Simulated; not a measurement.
C3H7BN2: results and run times by method

C3H7BN2 (SMILES BC=C(N)C=N) has 13 atoms, and is taken here as neutral and with spin multiplicity 1. A run at the CCSD(T)/def2-TZVPP level (284 basis functions) needed 4.2 min, on 4 threads of an Arm Neoverse V2.

Neighbour distances include: C–N 1.26 to 1.34 Å, C–C 1.37 to 1.49 Å, B–C 1.50 Å, N–H 1.00 to 1.02 Å. Single points, run with an electronic-structure code. Hardware for each run: 4 threads of an Arm Neoverse V2.

Method     Basis                       Energy (hartree)  Correlation energy (hartree)  HOMO–LUMO gap (eV)  Dipole (D)  Wall time  Notes
PBE-D4     def2-TZVPP (284 functions)  −252.61734        –                             2.68                3.17        2.9 s      also forces
r²SCAN-D4  def2-TZVPP (284 functions)  −252.78913        –                             2.98                3.15        5.0 s      also forces
B3LYP-D4   def2-TZVPP (284 functions)  −252.96631        –                             4.17                3.09        5.0 s      also forces
PBE0-D4    def2-TZVPP (284 functions)  −252.63618        –                             4.57                –           3.0 s
ωB97X-V    def2-TZVPP (284 functions)  −252.85817        –                             8.86                –           7.5 s
B2PLYP     def2-TZVPP (284 functions)  −252.71796        –                             –                   –           6.5 s      6 frozen orbitals
MP2        def2-QZVPP (552 functions)  −252.38225        −1.05726                      –                   –           30 s       6 frozen orbitals
CCSD(T)    def2-TZVPP (284 functions)  −252.39190        −1.07829                      –                   –           4.2 min    6 frozen orbitals

At the same numerical settings on the same kind of machine, r²SCAN-D4/def2-TZVPP took about 1.7 times as long as PBE-D4/def2-TZVPP, and B3LYP-D4/def2-TZVPP about 1.8 times. No ratio to PBE-D4/def2-TZVPP is drawn for the other higher levels, since the runs differ in settings.

The CCSD(T)/def2-TZVPP run was launched with:
    dft run in.yaml --threads 4 --pin off --events-out ev --progress --plain --max-ram 10444MiB

Times are wall-clock times, each measured once on a host shared with other jobs, which makes it rough. The times of the program are those of a development build of December 2026. Unless noted, its times include a search for a lower state from other starts. Results belong to these settings; their convergence is not shown here.
